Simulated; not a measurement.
# The cost of calculations on WH3O4Cl

WH3O4Cl (SMILES [O]=[W]([OH])([OH])([OH])[Cl]) has 9 atoms, and is taken here as neutral and with spin multiplicity 1. A run at the CCSD(T)/def2-TZVPP level (264 basis functions) needed 11 min, on 4 threads of an Arm Neoverse V1.

Neighbour distances: W–Cl 2.42 Å, W–O 1.70 to 1.88 Å, O–H 0.96 to 0.97 Å. Single points, computed with an electronic-structure code. Settings: core potential. Each run used 4 threads of an Arm Neoverse V1.

| Method | Basis | Energy (hartree) | Correlation energy (hartree) | HOMO–LUMO gap (eV) | Dipole (D) | Wall time | Notes |
| --- | --- | --- | --- | --- | --- | --- | --- |
| LDA | def2-TZVPP (264 functions) | −826.67736 | – | 3.76 | – | 8.5 s |  |
| BLYP-D4 | def2-TZVPP (264 functions) | −830.36506 | – | 3.72 | – | 4.1 s |  |
| B97M-V | def2-TZVPP (264 functions) | −830.17945 | – | 4.31 | – | 16 s |  |
| r²SCAN-D4 | def2-TZVPP (264 functions) | −830.26659 | – | 4.18 | 2.68 | 10 s | also forces |
| HSE06-D4 | def2-TZVPP (264 functions) | −829.88427 | – | 5.12 | – | 6.5 s |  |
| PBE0-D4 | def2-TZVPP (264 functions) | −829.90568 | – | 5.90 | – | 6.5 s |  |
| r²SCANh-D4 | def2-TZVPP (264 functions) | −830.21077 | – | 4.97 | – | 9.5 s |  |
| B2PLYP | def2-TZVPP (264 functions) | −829.95733 | – | – | – | 11 s | 9 frozen orbitals |
| MP2 | def2-QZVPP (469 functions) | −829.28203 | −1.83613 | – | – | 39 s | 9 frozen orbitals |
| RPA@PBE | def2-TZVPP (264 functions) | −829.75133 | −2.44297 | – | – | 14 s | 9 frozen orbitals |
| CCSD(T) | def2-TZVPP (264 functions) | −829.13537 | −1.71752 | – | – | 11 min | 9 frozen orbitals |

With matching settings and hardware, B2PLYP/def2-TZVPP took about 2.7 times as long as BLYP-D4/def2-TZVPP, RPA@PBE/def2-TZVPP about 3.3 times and CCSD(T)/def2-TZVPP about 160 times. No ratio to BLYP-D4/def2-TZVPP is drawn for r²SCAN-D4/def2-TZVPP or MP2/def2-QZVPP, since the runs differ in settings.

The CCSD(T)/def2-TZVPP run was launched with `dft run in.yaml --threads 4 --pin off --events-out ev --progress --plain --max-ram 11315MiB`.

Each time is the wall time of a single run on a host shared with other jobs, which makes it rough. The times of the program are those of a development build of December 2026. Unless noted, its times include a search for a lower state from other starts. Results belong to these settings; their convergence is not shown here.
